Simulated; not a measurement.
# The cost of calculations on Si3H3O

Si3H3O (SMILES [SiH]O[SiH]=[SiH]) has 7 atoms, and is taken here as neutral and with spin multiplicity 2. A run at the r²SCAN-D4/def2-SVP level (83 basis functions) took 3.9 s, on 2 threads of an AMD EPYC 7R43 (Zen 3). Every run below took under ten seconds.

Neighbour distances: Si–Si 2.20 Å, Si–O 1.61 to 1.64 Å, Si–H 1.48 to 1.52 Å. Single points, computed with an electronic-structure code. Settings: unrestricted. Each run used 2 threads of an AMD EPYC 7R43 (Zen 3).
- r²SCAN-D4 (def2-SVP, 83 functions; no search from other starts): 3.9 s; energy −944.97234 hartree
- HF (STO-3G, 35 functions): 0.67 s; energy −932.25019 hartree

No cost ratio is given, since the runs differ in settings.

The r²SCAN-D4/def2-SVP run was launched with `dft run input.yaml --threads 2 --pin off --max-ram 4350MiB --events-out events.jsonl --progress --plain --runs-dir runs`.

Times are wall-clock times, each measured once on a host shared with other jobs, which makes it rough. The program was a development build of December 2026, and later builds may differ in speed. Unless noted, its times include a search for a lower state from other starts. The results hold for the settings shown, and need not be converged.
